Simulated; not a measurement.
# NbH3O4: results and run times by method

NbH3O4 has 8 atoms, and is taken here with a charge of −1 and with spin multiplicity 2. A run at the PBE0-D4/def2-TZVPD level (227 basis functions) took 8.5 s, on 4 threads of an Arm Neoverse V2, building on an earlier run. Every run below took under a minute.

Neighbour distances: Nb–O 1.71 to 2.45 Å, O–O 1.48 Å, Nb–H 1.79 Å, O–H 0.97 to 0.98 Å. Single points, run with an electronic-structure code. Settings: def2-TZVPD (227 functions); unrestricted; no search from other starts; core potential; started from an earlier run. Hardware for each run: 4 threads of an Arm Neoverse V2.

| Method | Energy (hartree) | Wall time |
| --- | --- | --- |
| PBE-D4 | −359.63463 | 6.0 s |
| r²SCAN-D4 | −359.79007 | 13 s |
| PBE0-D4 | −359.55948 | 8.5 s |

No ratio to PBE-D4 is drawn for r²SCAN-D4 or PBE0-D4, because of a start from an earlier run. The highest filled level lies above zero in at least one run, where the extra charge is then held only by the finite basis.

The PBE0-D4 run was launched with `dft run in.yaml --threads 4 --pin off --events-out ev --progress --plain --max-ram 3916MiB`.

Each time is the wall time of a single run on a shared host, where other jobs can slow it. The times of the program are those of a development build of December 2026. Results belong to these settings; their convergence is not shown here.
